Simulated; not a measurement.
# The cost of calculations on MgGeP2

The system is a crystal of composition MgGeP2. A run at the HSE06 level (8 atoms, 4×4×4 k mesh) took 91 s, on one NVIDIA H100 GPU and 2 threads of an AMD EPYC 7R13 (Zen 3). Every run below took under five minutes.

Cell: 8 atoms, space group R3m, edges of 13.386 Å, angles of 17.1°, 22.69 Å³ per atom. Single points with forces, stress and bands on a path, computed with an electronic-structure code. Settings: no spin polarisation.

| Method | Basis | k mesh | Gap (eV) | Pressure (GPa) | Largest force (eV/Å) | Wall time | Hardware |
| --- | --- | --- | --- | --- | --- | --- | --- |
| PBE | PAW, 420 eV | 8×8×8 | none | 2.0 | 0.347 | 24 s | 2 threads, AMD EPYC 7R13 (Zen 3) |
| r²SCAN | PAW, 500 eV | 8×8×8 | none | 0.3 | 0.121 | 44 s | 2 threads, AMD EPYC 7R13 (Zen 3) |
| HSE06 | PAW, 420 eV | 4×4×4 | none | 0.1 | 0.326 | 91 s | 1 × NVIDIA H100 + 2 threads, AMD EPYC 7R13 (Zen 3) |

No ratio to PBE is drawn for r²SCAN or HSE06, since the runs differ in hardware or settings.

Starting cell: 4 atoms, space group R3m, edges of 7.037 Å, angles of 33.1°, 23.12 Å³ per atom. Relaxations of cell and atoms, run with an electronic-structure code. Settings: a 6×6×6 k mesh; no spin polarisation. Each run used 2 threads of an Arm Neoverse V1.

| Method | Basis | Relaxed volume (Å³/atom) | Gap (eV) | Wall time | Notes |
| --- | --- | --- | --- | --- | --- |
| PBEsol | PAW, 420 eV | 22.42 | none | 15 s |  |
| r²SCAN | PAW, 500 eV | 22.57 | none | 44 s | also fields on a grid |

No ratio is drawn from the two times, since the runs differ in settings.

Starting cell: 4 atoms, space group R3m, edges of 6.995 Å, angles of 33°, 22.57 Å³ per atom. Relaxation of cell and atoms, computed with an electronic-structure code. Settings: plane waves to 420 eV with PAW; a 4×4×4 k mesh; no spin polarisation. HSE06 took 2.8 min on 2 threads of an Arm Neoverse V1. Result: relaxed volume 22.55 Å³/atom, no gap.

The HSE06 (relaxation) run was launched with `dft run input.yaml --threads 2 --pin off --max-ram 2211MiB --backend cpu --events-out ev --progress --plain --runs-dir out`.

Each time is the wall time of a single run on a host shared with other jobs, which makes it rough. Other jobs may have used the GPU too. The times of the program are those of a development build of December 2026. The 4×4×4 mesh is coarse, and a denser one would cost more. The results hold for the settings shown, and need not be converged.
